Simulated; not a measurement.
# The cost of calculations on C8H9F5O2

C8H9F5O2 (SMILES O=C(O)C1CCC(F)(F)CC1C(F)(F)F) has 24 atoms, and is taken here as neutral and with spin multiplicity 1. A run at the B2PLYP/def2-TZVP level (519 basis functions) finished in 21 s, on 8 threads of an Intel Xeon Platinum 8259CL (Cascade Lake).

Neighbour distances include: C–F 1.35 to 1.39 Å, C–O 1.22 to 1.35 Å, C–C 1.52 to 1.55 Å, O–H 0.98 Å. Single points, computed with an electronic-structure code. Settings: def2-TZVP (519 functions).

| Method | Energy (hartree) | Wall time | Hardware | Notes |
| --- | --- | --- | --- | --- |
| PBE0-D4 | −959.42558 | 6.9 s | 8 threads, Intel Xeon 6975P-C (Granite Rapids) |  |
| B2PLYP | −959.75520 | 21 s | 8 threads, Intel Xeon Platinum 8259CL (Cascade Lake) | 15 frozen orbitals; no search from other starts |

No ratio is drawn from the two times, since the runs differ in hardware and settings.

Another geometry was used too. Neighbour distances include: C–F 1.34 to 1.37 Å, C–O 1.20 to 1.34 Å, C–C 1.52 to 1.54 Å, O–H 0.97 Å. Single point, computed with an electronic-structure code. Settings: def2-SVP (255 functions); no search from other starts. r²SCAN-D4 took 1.7 s on 8 threads of an Intel Xeon 6975P-C (Granite Rapids). Result: energy −958.82572 hartree, HOMO–LUMO gap 6.01 eV.

The B2PLYP/def2-TZVP run was launched with `dft run input.yaml --threads 8 --pin off --max-ram 27840MiB --events-out events.jsonl --progress --plain --runs-dir runs`.

Each time is the wall time of a single run on a host shared with other jobs, which makes it rough. The program was a development build of December 2026, and later builds may differ in speed. Unless noted, its times include a search for a lower state from other starts. The results hold for the settings shown, and need not be converged.
